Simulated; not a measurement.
# How long does HSE06 take for AlSi17N23?

The system is a supercell of composition AlSi17N23 with a charge of +2 per cell. A run at the HSE06 level (41 atoms, 1×1×1 shifted k mesh) took 30 s, on 8 threads of an Arm Neoverse V1, building on an earlier run. Every run below took under a minute.

Cell: 41 atoms, edges of 7.663, 7.663 and 8.778 Å, angles of 90°, 90° and 120°, 10.89 Å³ per atom. Single points with forces, run with an electronic-structure code. Settings: a 1×1×1 shifted k mesh; no spin polarisation. Hardware for each run: 8 threads of an Arm Neoverse V1.
- PBE (plane waves to 420 eV with PAW (an earlier set); started from an earlier run): 2.0 s; gap 3.60 eV, largest force 0.005 eV/Å
- r²SCAN (plane waves to 500 eV with PAW (an earlier set)): 6.7 s; gap 4.00 eV, largest force 0.189 eV/Å
- HSE06 (plane waves to 420 eV with PAW (an earlier set); started from an earlier run; also populations and analysis of states): 30 s; gap 4.93 eV, largest force 0.248 eV/Å

No ratio to PBE is drawn for r²SCAN or HSE06, since the runs differ in settings. The gap is 1.33 eV wider with HSE06 than with PBE.

The HSE06 run was launched with `dft run input.yaml --threads 8 --pin off --max-ram 18841MiB --backend cpu --events-out ev --progress --plain --runs-dir out`.

Times are wall-clock times, each measured once on a shared host, where other jobs can slow it. The times of the program are those of a development build of December 2026. Gaps lie between the cell's highest filled and lowest empty level on the k mesh. The 1×1×1 mesh is coarse, and a denser one would cost more. Results belong to these settings; their convergence is not shown here.
